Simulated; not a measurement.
# CH7BO2Si at 8 levels of theory: results, times and hardware

CH7BO2Si (SMILES OCBO[SiH3]) has 12 atoms, and is taken here as neutral and with spin multiplicity 1. A run at the CCSD(T)/def2-TZVPP level (264 basis functions) needed 3.1 min, on 4 threads of an Arm Neoverse V1. Every run below took under five minutes.

Neighbour distances include: Si–O 1.65 Å, C–O 1.42 Å, B–O 1.35 Å, B–C 1.57 Å. Single points, computed with an electronic-structure code. Hardware for each run: 4 threads of an Arm Neoverse V1.

| Method | Basis | Energy (hartree) | Correlation energy (hartree) | HOMO–LUMO gap (eV) | Dipole (D) | Wall time | Notes |
| --- | --- | --- | --- | --- | --- | --- | --- |
| PBE-D4 | def2-TZVPP (264 functions) | −506.85853 | – | 4.90 | 1.41 | 2.6 s | also forces |
| r²SCAN-D4 | def2-TZVPP (264 functions) | −507.12709 | – | 5.65 | 1.41 | 4.9 s | also forces |
| PBE0-D4 | def2-TZVPP (264 functions) | −506.90427 | – | 7.62 | – | 2.8 s |  |
| ωB97M-V | def2-TZVPP (264 functions) | −507.16398 | – | 11.98 | 1.41 | 12 s | also forces |
| ωB97X-V | def2-TZVPP (264 functions) | −507.15932 | – | 12.33 | – | 8.0 s |  |
| B2PLYP | def2-TZVPP (264 functions) | −506.99068 | – | – | – | 5.5 s | 9 frozen orbitals |
| MP2 | def2-QZVPP (508 functions) | −506.42167 | −0.93405 | – | – | 24 s | 9 frozen orbitals |
| CCSD(T) | def2-TZVPP (264 functions) | −506.41271 | −0.94522 | – | – | 3.1 min | 9 frozen orbitals |

On like hardware and at like settings, r²SCAN-D4/def2-TZVPP took about 1.9 times as long as PBE-D4/def2-TZVPP, and ωB97M-V/def2-TZVPP about 4.5 times. No ratio to PBE-D4/def2-TZVPP is drawn for the other higher levels, since the runs differ in settings.

The CCSD(T)/def2-TZVPP run was launched with `dft run in.yaml --threads 4 --pin off --events-out ev --progress --plain --max-ram 10444MiB`.

Times are wall-clock times, each measured once on a shared host, where other jobs can slow it. The times of the program are those of a development build of December 2026. Unless noted, its times include a search for a lower state from other starts. The results hold for the settings shown, and need not be converged.
